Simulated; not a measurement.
# The cost of calculations on C5H2N2OS

C5H2N2OS (SMILES O=CC#Cc1ncsn1) has 11 atoms, and is taken here as neutral and with spin multiplicity 1. A run at the CCSD(T)/def2-SVP level (140 basis functions) needed 37 s, on 4 threads of an Arm Neoverse V1. Every run below took under a minute.

Neighbour distances include: N–S 1.66 Å, C–S 1.74 Å, C–O 1.21 Å, C–N 1.30 to 1.38 Å. Single points, run with an electronic-structure code. Each one ran with 4 threads of an Arm Neoverse V1.
- MP2 (def2-TZVPP, 318 functions; 13 frozen orbitals): 14 s; energy −773.39479 hartree, correlation energy −1.54927 hartree
- CCSD(T) (def2-SVP, 140 functions; 13 frozen orbitals): 37 s; energy −772.60879 hartree, correlation energy −1.34340 hartree

No ratio is drawn from the two times, since the runs differ in settings.

Another geometry was used too. Neighbour distances include: N–S 1.62 Å, C–S 1.74 Å, C–O 1.20 Å, C–N 1.28 to 1.36 Å. Single point, run with an electronic-structure code. Settings: def2-SVP (140 functions); no search from other starts. r²SCAN-D4 took 2.1 s on 4 threads of an Arm Neoverse V1. Result: energy −773.91670 hartree.

The CCSD(T)/def2-SVP run was launched with `dft run input.yaml --threads 4 --pin off --max-ram 7830MiB --events-out events.jsonl --progress --plain --runs-dir runs`.

Each time is the wall time of a single run on a host shared with other jobs, which makes it rough. The times of the program are those of a development build of December 2026. Unless noted, its times include a search for a lower state from other starts. The results hold for the settings shown, and need not be converged.
